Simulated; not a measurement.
# Timings for C4H10BFO2: PBE0, CCSD(T) and more

C4H10BFO2 (SMILES CC(C)(C)OB(O)F) has 18 atoms, and is taken here as neutral and with spin multiplicity 3, which need not be its ground state. A run at the CCSD(T)/def2-SVP level (162 basis functions) finished in 7.4 min, on 4 threads of an Arm Neoverse V1. Every run below took under ten minutes.

Neighbour distances include: C–O 1.42 Å, B–F 1.35 Å, B–O 1.46 to 1.54 Å, C–C 1.53 to 1.55 Å. Single points, computed with an electronic-structure code. Settings: unrestricted. Each run used 4 threads of an Arm Neoverse V1.
- MP2 (def2-TZVPP, 388 functions; 8 frozen orbitals): 57 s; energy −432.78377 hartree, correlation energy −1.47432 hartree
- CCSD(T) (def2-SVP, 162 functions; 8 frozen orbitals): 7.4 min; energy −432.08614 hartree, correlation energy −1.28923 hartree

No cost ratio is given, since the runs differ in settings.

Another geometry was used too. Neighbour distances include: C–O 1.45 Å, B–F 1.35 Å, B–O 1.35 to 1.36 Å, C–C 1.53 Å. Single point, run with an electronic-structure code. Settings: def2-SVPD (249 functions); unrestricted. PBE0 took 33 s on 4 threads of an Arm Neoverse V1. Result: energy −432.70964 hartree.

The CCSD(T)/def2-SVP run was launched with `dft run input.yaml --threads 4 --pin off --max-ram 7830MiB --events-out events.jsonl --progress --plain --runs-dir runs`.

Each time is the wall time of a single run on a host shared with other jobs, which makes it rough. The times of the program are those of a development build of December 2026. Unless noted, its times include a search for a lower state from other starts. The results hold for the settings shown, and need not be converged.
